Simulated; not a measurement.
# Timings for C3H2Na: PBE0 and MP2

C3H2Na (SMILES [CH2-]C#[C][Na]) has 6 atoms, and is taken here with a charge of −1 and with spin multiplicity 1. A run at the MP2/def2-TZVPPD level (180 basis functions) needed 7.5 s, on 1 thread of an Intel Xeon 6975P-C (Granite Rapids). Every run below took under ten seconds.

Neighbour distances: Na–C 2.30 Å, C–C 1.28 to 1.37 Å, C–H 1.10 Å. Single points, run with an electronic-structure code. Each one ran with 1 thread of an Intel Xeon 6975P-C (Granite Rapids).

| Method | Basis | Energy (hartree) | Correlation energy (hartree) | HOMO–LUMO gap (eV) | Wall time | Notes |
| --- | --- | --- | --- | --- | --- | --- |
| PBE0 | def2-TZVPD (164 functions) | −277.49636 | – | 1.02 | 5.7 s | also forces |
| MP2 | def2-TZVPPD (180 functions) | −277.19156 | −0.68524 | – | 7.5 s | 4 frozen orbitals |

No ratio is drawn from the two times, since the runs differ in settings. The highest filled level lies above zero in at least one run, where the extra charge is then held only by the finite basis.

The MP2/def2-TZVPPD run was launched with `dft run input.yaml --threads 1 --pin off --max-ram 2610MiB --events-out events.jsonl --progress --plain --runs-dir runs`.

Each time is the wall time of a single run on a shared host, where other jobs can slow it. The times of the program are those of a development build of December 2026. Unless noted, its times include a search for a lower state from other starts. The results hold for the settings shown, and need not be converged.
